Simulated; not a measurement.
# Timings for Si2H7S: PBE, CCSD(T) and more

Si2H7S has 10 atoms, and is taken here with a charge of +1 and with spin multiplicity 1. A run at the CCSD(T)/def2-TZVPP level (224 basis functions) took 65 s, on 2 threads of an Arm Neoverse V1.

Neighbour distances include: Si–S 2.33 Å, Si–Si 2.30 Å, S–H 1.35 Å, Si–H 1.48 to 1.50 Å. No bond of normal length joins Si2H5S and H2, which come within 2.00 Å. Single points, run with an electronic-structure code. Settings: def2-TZVPP (224 functions). Each one ran with 2 threads of an Arm Neoverse V1.

| Method | Energy (hartree) | Correlation energy (hartree) | HOMO–LUMO gap (eV) | Wall time | Notes |
| --- | --- | --- | --- | --- | --- |
| PBE-D4 | −980.59234 | – | – | 2.8 s |  |
| r²SCAN-D4 | −980.97748 | – | – | 6.0 s |  |
| B3LYP-D4 | −981.14229 | – | – | 3.4 s |  |
| PBE0-D4 | −980.67919 | – | 4.38 | 4.0 s |  |
| ωB97M-V | −980.96946 | – | – | 12 s |  |
| CCSD(T) | −979.68457 | −0.53106 | – | 65 s | 15 frozen orbitals |

At the same numerical settings on the same kind of machine, r²SCAN-D4 took about 2.2 times as long as PBE-D4, ωB97M-V about 4.4 times and CCSD(T) about 24 times.

The CCSD(T) run was launched with `dft run in.yaml --threads 2 --pin off --events-out ev --progress --plain --max-ram 4352MiB`.

Each time is the wall time of a single run on a host shared with other jobs, which makes it rough. The program was a development build of December 2026, and later builds may differ in speed. Unless noted, its times include a search for a lower state from other starts. Results belong to these settings; their convergence is not shown here.
